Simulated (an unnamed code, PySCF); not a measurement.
# C3H10O2SSi: results and run times by method

C3H10O2SSi (SMILES CO[SiH2]OCCS) has 17 atoms, and is taken here as neutral and with spin multiplicity 1.

Neighbour distances include: C–S 1.82 Å, Si–O 1.61 to 1.63 Å, C–O 1.40 Å, C–C 1.52 Å. Single points, run with the unnamed code. Each one ran with 4 threads of an Arm Neoverse V1.
- r²SCAN-D4 (def2-SVP, 156 functions; no search from other starts): 2.6 s; energy −957.89727 hartree
- HF (STO-3G, 53 functions): 0.22 s; energy −944.53282 hartree

No cost ratio is given, since the runs differ in settings.

Another geometry was used too. Neighbour distances include: Si–O 1.61 Å, C–S 1.83 Å, C–O 1.38 to 1.39 Å, C–C 1.52 Å. NMR calculation with field gradients and fields on a grid, run with PySCF 2.14.0 (with in-house routines). Settings: pcSseg-1 (183 functions); density fitting; PBE0. Result: mean C shielding 137.1 ppm, mean H shielding 27.99 ppm, HOMO–LUMO gap 7.23 eV.

The r²SCAN-D4/def2-SVP run was launched with `dft run input.yaml --threads 4 --pin off --max-ram 7830MiB --events-out events.jsonl --progress --plain --runs-dir runs`.

Each time is the wall time of a single run on a shared host, where other jobs can slow it. The unnamed code was a development build of December 2026, and later builds may differ in speed. Unless noted, its times include a search for a lower state from other starts. Results belong to these settings; their convergence is not shown here.
